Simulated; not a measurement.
# Timings for RuBi2: LDA and r²SCAN

The system is a crystal of composition RuBi2. A relaxation of cell and atoms at the r²SCAN level (6 atoms, 4×4×6 k mesh) needed 4.9 min, on 1 thread of an Arm Neoverse V1.

Starting cell: 6 atoms, space group Pnnm, edges of 5.978, 6.821 and 3.301 Å, angles of 90°, 22.43 Å³ per atom. Relaxation of cell and atoms, computed with an electronic-structure code. Settings: plane waves to 500 eV with PAW; a 4×4×6 k mesh; no spin polarisation. r²SCAN took 4.9 min on 1 thread of an Arm Neoverse V1. Result: relaxed volume 24.05 Å³/atom, no gap.

Starting cell: 6 atoms, space group Pnnm, edges of 6.162, 6.862 and 3.266 Å, angles of 90°, 23.01 Å³ per atom. Relaxation of cell and atoms, run with an electronic-structure code. Settings: plane waves to 420 eV with PAW; a 6×6×12 k mesh; no spin polarisation. LDA took 3.5 min on 1 thread of an Arm Neoverse V2. Result: relaxed volume 23.00 Å³/atom, no gap.

The r²SCAN run was launched with `dft run input.yaml --threads 1 --pin off --max-ram 2560MiB --backend cpu --events-out ev --progress --plain --runs-dir out`.

Times are wall-clock times, each measured once on a host shared with other jobs, which makes it rough. The times of the program are those of a development build of December 2026. Results belong to these settings; their convergence is not shown here.
